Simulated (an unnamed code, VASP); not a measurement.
PbSe2 at 2 levels of theory: results, times and hardware

The system is a crystal of composition PbSe2. A relaxation of cell and atoms at the r²SCAN level (12 atoms, 6×6×4 k mesh) finished in 14 min in the unnamed code, on 2 threads of an Arm Neoverse V2.

Starting cell: 12 atoms, space group P6_322, edges of 6.850, 6.850 and 13.991 Å, angles of 90°, 90° and 120°, 47.38 Å³ per atom. Relaxation of cell and atoms, computed with the unnamed code. Settings: plane waves to 500 eV with PAW; a 6×6×4 k mesh; no spin polarisation. r²SCAN took 14 min on 2 threads of an Arm Neoverse V2. Result: relaxed volume 47.07 Å³/atom, no gap.

Another cell: 12 atoms, space group P6_322, edges of 6.621, 6.621 and 14.199 Å, angles of 90°, 90° and 120°, 44.92 Å³ per atom. Single point with forces and stress, run with VASP 6.6.1. Settings: plane waves to 520 eV with PAW (Pb_d, Se); a 6×6×4 k mesh; no spin polarisation; LDA. Result: no gap, pressure 0.1 GPa, largest force 0.006 eV/Å.

The r²SCAN run was launched with:
    dft run input.yaml --threads 2 --pin off --max-ram 5120MiB --backend cpu --events-out ev --progress --plain --runs-dir out

Each time is the wall time of a single run on a host shared with other jobs, which makes it rough. The unnamed code was a development build of December 2026, and later builds may differ in speed. Results belong to these settings; their convergence is not shown here.
